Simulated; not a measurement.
# Timings for C4H9ClGe: HF and r²SCAN

C4H9ClGe (SMILES CC=[C](C)[GeH2][Cl]) has 15 atoms, and is taken here as neutral and with spin multiplicity 1. A run at the r²SCAN-D4/def2-SVP level (151 basis functions) finished in 2.4 s, on 4 threads of an Arm Neoverse V1.

Neighbour distances include: Ge–Cl 2.10 Å, Ge–C 1.98 Å, C–C 1.33 to 1.50 Å, Ge–H 1.52 Å. Single points, run with an electronic-structure code. Hardware for each run: 4 threads of an Arm Neoverse V1.

| Method | Basis | Energy (hartree) | Wall time | Notes |
| --- | --- | --- | --- | --- |
| r²SCAN-D4 | def2-SVP (151 functions) | −2694.40947 | 2.4 s | no search from other starts |
| HF | STO-3G (56 functions) | −2661.24368 | 0.28 s |  |

No cost ratio is given, since the runs differ in settings.

The r²SCAN-D4/def2-SVP run was launched with `dft run input.yaml --threads 4 --pin off --max-ram 7830MiB --events-out events.jsonl --progress --plain --runs-dir runs`.

Times are wall-clock times, each measured once on a shared host, where other jobs can slow it. The times of the program are those of a development build of December 2026. Unless noted, its times include a search for a lower state from other starts. Results belong to these settings; their convergence is not shown here.
